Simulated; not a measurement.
# How long does CCSD(T) take for C5H2FNSe?

C5H2FNSe (SMILES N#Cc1ccc(F)[se]1) has 10 atoms, and is taken here as neutral and with spin multiplicity 1. A run at the CCSD(T)/def2-SVP level (140 basis functions) needed 89 s, on 2 threads of an Arm Neoverse V1. Every run below took under five minutes.

Neighbour distances include: C–Se 1.86 to 1.88 Å, C–F 1.31 Å, C–N 1.16 Å, C–C 1.36 to 1.42 Å. Single points, run with an electronic-structure code. Each one ran with 2 threads of an Arm Neoverse V1.

| Method | Basis | Energy (hartree) | Correlation energy (hartree) | Wall time | Notes |
| --- | --- | --- | --- | --- | --- |
| MP2 | def2-TZVPP (293 functions) | −2745.79000 | −1.47534 | 22 s | 16 frozen orbitals |
| CCSD(T) | def2-SVP (140 functions) | −2744.88778 | −1.27571 | 89 s | 16 frozen orbitals |

No cost ratio is given, since the runs differ in settings.

Another geometry was used too. Neighbour distances include: C–Se 1.86 to 1.89 Å, C–F 1.33 Å, C–N 1.15 Å, C–C 1.36 to 1.41 Å. Single point, run with an electronic-structure code. Settings: def2-SVP (140 functions); no search from other starts. r²SCAN-D4 took 4.5 s on 2 threads of an Arm Neoverse V1. Result: energy −2747.09554 hartree, HOMO–LUMO gap 3.87 eV.

The CCSD(T)/def2-SVP run was launched with `dft run input.yaml --threads 2 --pin off --max-ram 5220MiB --events-out events.jsonl --progress --plain --runs-dir runs`.

Times are wall-clock times, each measured once on a shared host, where other jobs can slow it. The program was a development build of December 2026, and later builds may differ in speed. Unless noted, its times include a search for a lower state from other starts. The results hold for the settings shown, and need not be converged.
